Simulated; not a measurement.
# C7H5ClS at 2 levels of theory: results, times and hardware

C7H5ClS (SMILES C#Cc1cc(C)sc1Cl) has 14 atoms, and is taken here as neutral and with spin multiplicity 3, which need not be its ground state. A run at the PBE0/def2-SVPD level (234 basis functions) finished in 8.1 s, on 4 threads of an Intel Xeon 6975P-C (Granite Rapids). Every run below took under ten seconds.

Neighbour distances: C–Cl 1.71 Å, C–S 1.73 to 1.75 Å, C–C 1.22 to 1.49 Å, C–H 1.07 to 1.10 Å. Single point, run with an electronic-structure code. Settings: def2-SVPD (234 functions); unrestricted. PBE0 took 8.1 s on 4 threads of an Intel Xeon 6975P-C (Granite Rapids). Result: energy −1126.90273 hartree.

Another geometry was used too. Neighbour distances: C–Cl 1.71 Å, C–S 1.73 to 1.74 Å, C–C 1.20 to 1.49 Å, C–H 1.05 to 1.09 Å. Single point, run with an electronic-structure code. Settings: def2-SVP (159 functions); unrestricted; no search from other starts. r²SCAN-D4 took 2.7 s on 4 threads of an Intel Xeon 6975P-C (Granite Rapids). Result: energy −1127.27584 hartree.

The PBE0/def2-SVPD run was launched with `dft run input.yaml --threads 4 --pin off --max-ram 7830MiB --events-out events.jsonl --progress --plain --runs-dir runs`.

Each time is the wall time of a single run on a host shared with other jobs, which makes it rough. The program was a development build of December 2026, and later builds may differ in speed. Unless noted, its times include a search for a lower state from other starts. Results belong to these settings; their convergence is not shown here.
